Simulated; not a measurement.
# Timings for Si2NHCl: HF and r²SCAN

Si2NHCl (SMILES [N-]=[SiH][Si]Cl) has 5 atoms, and is taken here with a charge of −1 and with spin multiplicity 3, which need not be its ground state. A run at the r²SCAN-D4/def2-SVPD level (103 basis functions) needed 14 s, on 1 thread of an Arm Neoverse N1. Every run below took under a minute.

Neighbour distances: Si–Cl 2.40 Å, Si–Si 2.29 Å, Si–N 1.58 Å, Si–H 1.50 Å. Single points, computed with an electronic-structure code. Settings: unrestricted. Each run used 1 thread of an Arm Neoverse N1.
- r²SCAN-D4 (def2-SVPD, 103 functions; no search from other starts): 14 s; energy −1094.04552 hartree
- HF (STO-3G, 33 functions): 1.9 s; energy −1079.91817 hartree

No ratio is drawn from the two times, since the runs differ in settings. ⟨S²⟩ of the unrestricted determinant reaches 2.50, against 2.00 for a pure spin state.

The r²SCAN-D4/def2-SVPD run was launched with `dft run input.yaml --threads 1 --pin off --max-ram 2610MiB --events-out events.jsonl --progress --plain --runs-dir runs`.

Each time is the wall time of a single run on a shared host, where other jobs can slow it. The program was a development build of December 2026, and later builds may differ in speed. Unless noted, its times include a search for a lower state from other starts. Results belong to these settings; their convergence is not shown here.
